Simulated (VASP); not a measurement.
# What PBE and r²SCAN cost for TaH

The system is a crystal of composition TaH. A run at the r²SCAN level (8 atoms, 6×10×6 k mesh) needed 10 min in VASP, with 1 MPI rank on an AMD EPYC (Zen 5).

Cell: 8 atoms, space group Pnma, edges of 4.924, 3.408 and 4.923 Å, angles of 90°, 10.33 Å³ per atom. Single points with forces and stress, computed with VASP 6.6.1. Settings: a 6×10×6 k mesh; no spin polarisation.

| Method | Basis | Gap (eV) | Pressure (GPa) | Largest force (eV/Å) | Wall time | Hardware |
| --- | --- | --- | --- | --- | --- | --- |
| PBE | PAW (H, Ta_pv), 500 eV | none | 0.1 | 0.019 | 99 s | 1 MPI rank, Intel Xeon |
| r²SCAN | PAW (H, Ta_pv), 550 eV | none | −2.6 | 0.103 | 10 min | 1 MPI rank, AMD EPYC (Zen 5) |

No cost ratio is given, since the runs differ in hardware and settings. The time of r²SCAN includes a first step with PBE, which took 2.4 min.

Each step of the r²SCAN run was launched with `mpirun -np 1 vasp_std > vasp.out`.

Times are wall-clock times, each measured once on a shared host, where other jobs can slow it. The results hold for the settings shown, and need not be converged.
